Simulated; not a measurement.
The cost of calculations on CoIn16O24

The system is a supercell of composition CoIn16O24. A run at the r²SCAN level (41 atoms, 1×1×1 shifted k mesh) finished in 23 s, on 8 threads of an Intel Xeon Platinum 8488C (Sapphire Rapids).

Cell: 41 atoms, edges of 8.910 Å, angles of 109.5°, 13.28 Å³ per atom. Single points with forces, run with an electronic-structure code. Settings: a 1×1×1 shifted k mesh; spin-polarised; total moment held. Each one ran with 8 threads of an Intel Xeon Platinum 8488C (Sapphire Rapids).

Method  Basis                         Gap (eV)  Largest force (eV/Å)  Net moment (μB)  Wall time
LDA     PAW (an earlier set), 420 eV  0.14      0.501                 1.00             11 s
PBE     PAW (an earlier set), 550 eV  0.26      0.015                 1.00             16 s
r²SCAN  PAW (an earlier set), 500 eV  0.53      –                     1.00             23 s

No ratio to PBE is drawn for r²SCAN, since the runs differ in settings.

The r²SCAN run was launched with:
    dft run input.yaml --threads 8 --pin off --max-ram 19783MiB --backend cpu --events-out ev --progress --plain --runs-dir out

Times are wall-clock times, each measured once on a host shared with other jobs, which makes it rough. The times of the program are those of a development build of December 2026. With spin, its times can include a search for a lower state. Gaps lie between the cell's highest filled and lowest empty level on the k mesh. The 1×1×1 mesh is coarse, and a denser one would cost more. Some runs may not have reached the lowest state. The results hold for the settings shown, and need not be converged.
